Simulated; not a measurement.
Sn2Cl3 at 3 levels of theory: results, times and hardware

Sn2Cl3 has 5 atoms, and is taken here with a charge of −1 and with spin multiplicity 3, which need not be its ground state. A run at the PBE0-D4/def2-TZVPD level (250 basis functions) finished in 16 s, on 4 threads of an AMD EPYC 7B13 (Zen 3). Every run below took under a minute.

Neighbour distances: Sn–Cl 2.42 to 2.68 Å. Single points, computed with an electronic-structure code. Settings: def2-TZVPD (250 functions); unrestricted; no search from other starts; core potential. Each one ran with 4 threads of an AMD EPYC 7B13 (Zen 3).

Method     Energy (hartree)  Wall time  Notes
PBE-D4     −1808.92944       4.7 s      started from an earlier run
r²SCAN-D4  −1809.55317       12 s       started from an earlier run
PBE0-D4    −1809.04193       16 s

No ratio to PBE-D4 is drawn for r²SCAN-D4 or PBE0-D4, because of different settings or a start from an earlier run. The highest filled level lies above zero in at least one run, where the extra charge is then held only by the finite basis.

The PBE0-D4 run was launched with:
    dft run in.yaml --threads 4 --pin off --events-out ev --progress --plain --max-ram 4787MiB

Each time is the wall time of a single run on a shared host, where other jobs can slow it. The times of the program are those of a development build of December 2026. The results hold for the settings shown, and need not be converged.
